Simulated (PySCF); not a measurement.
C7H7BrN2: results and run times by method

C7H7BrN2 (SMILES BrC1CC1c1cnccn1) has 17 atoms, and is taken here as neutral and with spin multiplicity 1. An NMR calculation at the PBE0/pcSseg-1 level (229 basis functions) finished in 39 s in PySCF, on 1 thread of an AMD EPYC 7B13 (Zen 3). Every run below took under a minute.

Neighbour distances: C–Br 1.92 Å, C–N 1.32 to 1.33 Å, C–C 1.39 to 1.51 Å, C–H 1.08 Å. NMR calculations, computed with PySCF 2.14.0 (with in-house routines). Settings: density fitting. Each run used 1 thread of an AMD EPYC 7B13 (Zen 3).

Method  Basis                     Mean C shielding (ppm)  Mean H shielding (ppm)  HOMO–LUMO gap (eV)  Wall time
PBE0    pcSseg-1 (229 functions)  85.7                    26.67                   5.71                39 s
X3LYP   def2-SVP (193 functions)  96.5                    27.11                   5.47                29 s

No cost ratio is given, since the runs differ in settings.

Times are wall-clock times, each measured once on a host shared with other jobs, which makes it rough. Results belong to these settings; their convergence is not shown here.
